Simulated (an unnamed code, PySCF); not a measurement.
# Timings for C4H10AlB: r²SCAN and more

C4H10AlB (SMILES BC1C(C)[CH]1[AlH2]) has 16 atoms, and is taken here as neutral and with spin multiplicity 1. An NMR calculation at the PBE0/pcSseg-1 level (159 basis functions) finished in PySCF.

Neighbour distances include: Al–C 1.98 Å, C–C 1.50 to 1.56 Å, B–C 1.53 Å, Al–H 1.55 Å. Single points, run with the unnamed code. Each one ran with 4 threads of an Arm Neoverse V1.

| Method | Basis | Energy (hartree) | Wall time | Notes |
| --- | --- | --- | --- | --- |
| r²SCAN-D4 | def2-SVP (138 functions) | −425.29278 | 2.1 s | no search from other starts |
| HF | STO-3G (44 functions) | −418.78554 | 0.16 s |  |

No cost ratio is given, since the runs differ in settings.

Another geometry was used too. Neighbour distances include: Al–C 1.97 Å, C–C 1.50 to 1.56 Å, B–C 1.53 Å, Al–H 1.55 Å. NMR calculation with field gradients and fields on a grid, computed with PySCF 2.14.0 (with in-house routines). Settings: pcSseg-1 (159 functions); density fitting; PBE0. Result: mean C shielding 163.0 ppm, mean H shielding 28.32 ppm, HOMO–LUMO gap 6.00 eV.

The r²SCAN-D4/def2-SVP run was launched with `dft run input.yaml --threads 4 --pin off --max-ram 7830MiB --events-out events.jsonl --progress --plain --runs-dir runs`.

Each time is the wall time of a single run on a shared host, where other jobs can slow it. The unnamed code was a development build of December 2026, and later builds may differ in speed. Unless noted, its times include a search for a lower state from other starts. The results hold for the settings shown, and need not be converged.
